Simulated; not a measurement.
# The cost of calculations on Sr16Ti16HO48

The system is a supercell of composition Sr16Ti16HO48 with a charge of +1 per cell. A run at the HSE06 level (81 atoms, 1×1×1 k mesh) finished in 2.5 min, on 8 threads of an Arm Neoverse V2. Every run below took under five minutes.

Cell: 81 atoms, edges of 11.134 Å, angles of 60°, 12.05 Å³ per atom. Single points with forces, run with an electronic-structure code. Settings: no spin polarisation. Each one ran with 8 threads of an Arm Neoverse V2.

| Method | Basis | k mesh | Gap (eV) | Largest force (eV/Å) | Wall time |
| --- | --- | --- | --- | --- | --- |
| PBE | PAW (an earlier set), 420 eV | 1×1×1 shifted | 2.67 | 0.215 | 14 s |
| r²SCAN | PAW (an earlier set), 500 eV | 1×1×1 | 2.93 | 0.128 | 16 s |
| HSE06 | PAW (an earlier set), 420 eV | 1×1×1 | 4.07 | 0.303 | 2.5 min |

No ratio to PBE is drawn for r²SCAN or HSE06, since the runs differ in settings.

The HSE06 run was launched with `dft run input.yaml --threads 8 --pin off --max-ram 19783MiB --backend cpu --events-out ev --progress --plain --runs-dir out`.

Each time is the wall time of a single run on a host shared with other jobs, which makes it rough. The times of the program are those of a development build of December 2026. Gaps lie between the cell's highest filled and lowest empty level on the k mesh. The results hold for the settings shown, and need not be converged.
